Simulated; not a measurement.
What PBE and PBE0 cost for C4H3CoN2O3

C4H3CoN2O3 has 13 atoms, and is taken here with a charge of +1 and with spin multiplicity 2. A run at the PBE0-D4/def2-TZVP level (342 basis functions) needed 47 s, on 4 threads of an Arm Neoverse V1.

Neighbour distances include: Co–N 1.64 Å, Co–C 1.78 to 1.83 Å, N–O 1.16 Å, C–O 1.15 Å. Single points, computed with an electronic-structure code. Settings: def2-TZVP (342 functions); unrestricted; no search from other starts. Hardware for each run: 4 threads of an Arm Neoverse V1.

Method     Energy (hartree)  Wall time  Notes
PBE-D4     −1871.40558       26 s       started from an earlier run
r²SCAN-D4  −1871.87477       57 s       started from an earlier run
PBE0-D4    −1871.30789       47 s

No ratio to PBE-D4 is drawn for r²SCAN-D4 or PBE0-D4, because of different settings or a start from an earlier run. ⟨S²⟩ of the unrestricted determinant reaches 1.03, against 0.75 for a pure spin state.

The PBE0-D4 run was launched with:
    dft run in.yaml --threads 4 --pin off --events-out ev --progress --plain --max-ram 4787MiB

Each time is the wall time of a single run on a host shared with other jobs, which makes it rough. The times of the program are those of a development build of December 2026. Results belong to these settings; their convergence is not shown here.
